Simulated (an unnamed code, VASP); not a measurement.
# How long does HSE06 take for Ca9Mg7S16?

The system is a periodic cell of composition Ca9Mg7S16. A run at the HSE06 level (64 atoms, 1×1×1 k mesh) needed 4.0 min in the unnamed code, on 7 threads of an Arm Neoverse V2.

Cell: 64 atoms, space group P1, edges of 10.895 Å, angles of 90°, 20.21 Å³ per atom. Single point with forces, populations and analysis of states, run with the unnamed code. Settings: plane waves to 420 eV with PAW; a 1×1×1 k mesh; no spin polarisation. HSE06 took 4.0 min on 7 threads of an Arm Neoverse V2. Result: gap 3.70 eV, largest force 0.099 eV/Å.

The cell is the same as above. Single point with forces and stress, computed with VASP 6.6.1. Settings: plane waves to 600 eV with PAW (Ca_sv, Mg, S); a 1×1×1 shifted k mesh; no spin polarisation; PBEsol, with 1 MPI rank on an Intel Xeon. Result: gap 3.83 eV, pressure 0.1 GPa, largest force 0.034 eV/Å.

Each time is the wall time of a single run on a shared host, where other jobs can slow it. The unnamed code was a development build of December 2026, and later builds may differ in speed. Gaps are read on the k mesh, which can miss the band edges. Results belong to these settings; their convergence is not shown here.
